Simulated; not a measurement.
# The cost of calculations on C4H2Mg

C4H2Mg (SMILES [CH2][C][C][C][Mg]) has 7 atoms, and is taken here as neutral and with spin multiplicity 3, which need not be its ground state. A run at the r²SCAN-D4/def2-SVP level (84 basis functions) finished in 4.8 s, on 1 thread of an Intel Xeon 6975P-C (Granite Rapids). Every run below took under ten seconds.

Neighbour distances: Mg–C 2.07 Å, C–C 1.26 to 1.31 Å, C–H 1.08 Å. Single points, computed with an electronic-structure code. Settings: unrestricted. Each one ran with 1 thread of an Intel Xeon 6975P-C (Granite Rapids).
- r²SCAN-D4 (def2-SVP, 84 functions; no search from other starts): 4.8 s; energy −353.23285 hartree
- HF (STO-3G, 31 functions): 0.52 s; energy −347.69067 hartree

No ratio is drawn from the two times, since the runs differ in settings. ⟨S²⟩ of the unrestricted determinant reaches 2.98, against 2.00 for a pure spin state.

The r²SCAN-D4/def2-SVP run was launched with `dft run input.yaml --threads 1 --pin off --max-ram 2610MiB --events-out events.jsonl --progress --plain --runs-dir runs`.

Times are wall-clock times, each measured once on a host shared with other jobs, which makes it rough. The times of the program are those of a development build of December 2026. Unless noted, its times include a search for a lower state from other starts. The results hold for the settings shown, and need not be converged.
